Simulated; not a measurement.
# How long does r²SCAN take for CH5GeNZn?

CH5GeNZn (SMILES C[N+]1=[GeH][ZnH-]1) has 9 atoms, and is taken here as neutral and with spin multiplicity 1. A run at the r²SCAN-D4/def2-SVP level (116 basis functions) needed 1.2 s, on 2 threads of an Intel Xeon 6975P-C (Granite Rapids). Every run below took under ten seconds.

Neighbour distances include: Zn–Ge 2.77 Å, Ge–N 1.78 Å, Zn–N 1.87 Å, C–N 1.45 Å. Single points, run with an electronic-structure code. Hardware for each run: 2 threads of an Intel Xeon 6975P-C (Granite Rapids).

| Method | Basis | Energy (hartree) | HOMO–LUMO gap (eV) | Wall time | Notes |
| --- | --- | --- | --- | --- | --- |
| r²SCAN-D4 | def2-SVP (116 functions) | −3951.57417 | 3.50 | 1.2 s | no search from other starts |
| HF | STO-3G (51 functions) | −3902.99899 | – | 0.82 s |  |

No ratio is drawn from the two times, since the runs differ in settings.

The r²SCAN-D4/def2-SVP run was launched with `dft run input.yaml --threads 2 --pin off --max-ram 4350MiB --events-out events.jsonl --progress --plain --runs-dir runs`.

Times are wall-clock times, each measured once on a host shared with other jobs, which makes it rough. The times of the program are those of a development build of December 2026. Unless noted, its times include a search for a lower state from other starts. The results hold for the settings shown, and need not be converged.
